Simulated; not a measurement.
What HF and r²SCAN cost for C2H7AlS2

C2H7AlS2 has 12 atoms, and is taken here as neutral and with spin multiplicity 1. A run at the r²SCAN-D4/def2-SVP level (117 basis functions) finished in 3.6 s, on 2 threads of an Intel Xeon at 2.5 GHz (Skylake/Cascade Lake).

Neighbour distances include: Al–S 2.43 to 2.44 Å, C–S 1.88 to 1.89 Å, Al–C 1.99 Å, S–H 1.33 to 1.34 Å. Single points, run with an electronic-structure code. Hardware for each run: 2 threads of an Intel Xeon at 2.5 GHz (Skylake/Cascade Lake).

Method     Basis                     Energy (hartree)  HOMO–LUMO gap (eV)  Wall time  Notes
r²SCAN-D4  def2-SVP (117 functions)  −1118.71062       5.33                3.6 s      no search from other starts
HF         STO-3G (44 functions)     −1104.23063       –                   0.57 s

No cost ratio is given, since the runs differ in settings.

The r²SCAN-D4/def2-SVP run was launched with:
    dft run input.yaml --threads 2 --pin off --max-ram 5220MiB --events-out events.jsonl --progress --plain --runs-dir runs

Times are wall-clock times, each measured once on a shared host, where other jobs can slow it. The times of the program are those of a development build of December 2026. Unless noted, its times include a search for a lower state from other starts. The results hold for the settings shown, and need not be converged.
